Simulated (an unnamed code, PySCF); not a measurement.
# C2H9NOSi at 13 levels of theory: results, times and hardware

C2H9NOSi (SMILES COC[SiH2]N) has 14 atoms, and is taken here as neutral and with spin multiplicity 1. A run at the CCSD(T)/def2-TZVPP level (292 basis functions) took 5.8 min in the unnamed code, on 4 threads of an Arm Neoverse V2. Every run below took under ten minutes.

Neighbour distances include: Si–N 1.72 Å, Si–C 1.88 Å, C–O 1.40 to 1.41 Å, Si–H 1.49 Å. Single points, computed with the unnamed code. Each run used 4 threads of an Arm Neoverse V2.

| Method | Basis | Energy (hartree) | Correlation energy (hartree) | HOMO–LUMO gap (eV) | Dipole (D) | Wall time | Notes |
| --- | --- | --- | --- | --- | --- | --- | --- |
| LDA | def2-TZVPP (292 functions) | −498.27247 | – | 5.52 | – | 1.6 s |  |
| revPBE-D4 | def2-TZVPP (292 functions) | −501.09824 | – | 5.66 | – | 2.7 s |  |
| B97M-V | def2-TZVPP (292 functions) | −501.09369 | – | 6.23 | – | 13 s |  |
| r²SCAN-D4 | def2-TZVPP (292 functions) | −501.05545 | – | 6.43 | 0.76 | 6.5 s | also forces |
| CAM-B3LYP-D4 | def2-TZVPP (292 functions) | −501.12230 | – | 10.18 | – | 4.6 s |  |
| HSE06-D4 | def2-TZVPP (292 functions) | −500.82152 | – | 7.10 | – | 4.3 s |  |
| PBE0-D4 | def2-TZVPP (292 functions) | −500.84021 | – | 7.88 | – | 3.8 s |  |
| B2PLYP | def2-TZVPP (292 functions) | −500.90882 | – | – | – | 7.5 s | 9 frozen orbitals |
| MP2 | def2-QZVPP (568 functions) | −500.34288 | −0.99466 | – | – | 38 s | 9 frozen orbitals |
| RPA@PBE | def2-TZVPP (292 functions) | −500.81489 | −1.54557 | – | – | 8.0 s | 9 frozen orbitals |
| CCSD(T) | def2-TZVPP (292 functions) | −500.34333 | −1.01471 | – | – | 5.8 min | 9 frozen orbitals |

On like hardware and at like settings, B2PLYP/def2-TZVPP took about 4.6 times as long as LDA/def2-TZVPP, RPA@PBE/def2-TZVPP about 4.9 times and CCSD(T)/def2-TZVPP about 210 times. No ratio to LDA/def2-TZVPP is drawn for r²SCAN-D4/def2-TZVPP or MP2/def2-QZVPP, since the runs differ in settings.

Another geometry was used too. Neighbour distances include: Si–N 1.73 Å, Si–C 1.89 Å, C–O 1.39 to 1.41 Å, Si–H 1.50 Å. NMR calculations, run with PySCF 2.14.0 (with in-house routines). Settings: pcSseg-1 (137 functions); density fitting. Each one ran with 1 thread of an Arm Neoverse V1.

| Method | Mean C shielding (ppm) | Mean H shielding (ppm) | HOMO–LUMO gap (eV) |
| --- | --- | --- | --- |
| PBE | 113.7 | 28.27 | 5.80 |
| B3LYP | 114.2 | 28.56 | 7.63 |

The CCSD(T)/def2-TZVPP run was launched with `dft run in.yaml --threads 4 --pin off --events-out ev --progress --plain --max-ram 10444MiB`.

Each time is the wall time of a single run on a shared host, where other jobs can slow it. The unnamed code was a development build of December 2026, and later builds may differ in speed. Unless noted, its times include a search for a lower state from other starts. The results hold for the settings shown, and need not be converged.
